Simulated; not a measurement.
# How long does CCSD(T) take for C3H9FSSi2?

C3H9FSSi2 (SMILES F[SiH]1CC(S[SiH3])C1) has 16 atoms, and is taken here as neutral and with spin multiplicity 1. A run at the CCSD(T)/def2-SVP level (155 basis functions) finished in 34 s, on 4 threads of an Arm Neoverse V1.

Neighbour distances include: Si–S 2.14 Å, Si–F 1.63 Å, C–S 1.85 Å, Si–C 1.88 Å. Single points, run with an electronic-structure code. Each run used 4 threads of an Arm Neoverse V1.
- MP2 (def2-TZVPP, 376 functions; 19 frozen orbitals): 13 s; energy −1195.05263 hartree, correlation energy −1.18246 hartree
- CCSD(T) (def2-SVP, 155 functions; 19 frozen orbitals): 34 s; energy −1194.30075 hartree, correlation energy −1.03757 hartree

No cost ratio is given, since the runs differ in settings.

Another geometry was used too. Neighbour distances include: Si–S 2.13 Å, Si–F 1.61 Å, C–S 1.83 Å, Si–C 1.90 Å. Single point, computed with an electronic-structure code. Settings: def2-SVP (155 functions); no search from other starts. r²SCAN-D4 took 2.7 s on 4 threads of an Arm Neoverse V1. Result: energy −1196.14682 hartree.

The CCSD(T)/def2-SVP run was launched with `dft run input.yaml --threads 4 --pin off --max-ram 7830MiB --events-out events.jsonl --progress --plain --runs-dir runs`.

Each time is the wall time of a single run on a shared host, where other jobs can slow it. The times of the program are those of a development build of December 2026. Unless noted, its times include a search for a lower state from other starts. Results belong to these settings; their convergence is not shown here.
